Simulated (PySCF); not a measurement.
# C2H3F3OSi: results and run times by method

C2H3F3OSi (SMILES O=C([SiH3])C(F)(F)F) has 10 atoms, and is taken here as neutral and with spin multiplicity 1. An NMR calculation at the PBE0/pcSseg-1 level (141 basis functions) took 12 s in PySCF, on 1 thread of an Arm Neoverse V1.

Neighbour distances include: Si–C 1.93 Å, C–F 1.33 to 1.35 Å, C–O 1.20 Å, C–C 1.55 Å. NMR calculations with field gradients, run with PySCF 2.14.0 (with in-house routines). Settings: density fitting. Hardware for each run: 1 thread of an Arm Neoverse V1.

| Method | Basis | Mean C shielding (ppm) | Mean H shielding (ppm) | HOMO–LUMO gap (eV) | Wall time | Notes |
| --- | --- | --- | --- | --- | --- | --- |
| CAM-B3LYP | 6-311+G(2d,p) (215 functions) | 7.2 | 27.51 | 8.36 | 30 s | continuum solvent, water |
| PBE0 | pcSseg-1 (141 functions) | 11.4 | 27.43 | 5.68 | 12 s |  |
| mPW1PW91 | 6-311G** (152 functions) | 17.4 | 27.72 | 5.68 | 23 s |  |

No ratio to CAM-B3LYP/6-311+G(2d,p) is drawn for PBE0/pcSseg-1 or mPW1PW91/6-311G**, since the runs differ in settings.

Times are wall-clock times, each measured once on a host shared with other jobs, which makes it rough. The results hold for the settings shown, and need not be converged.
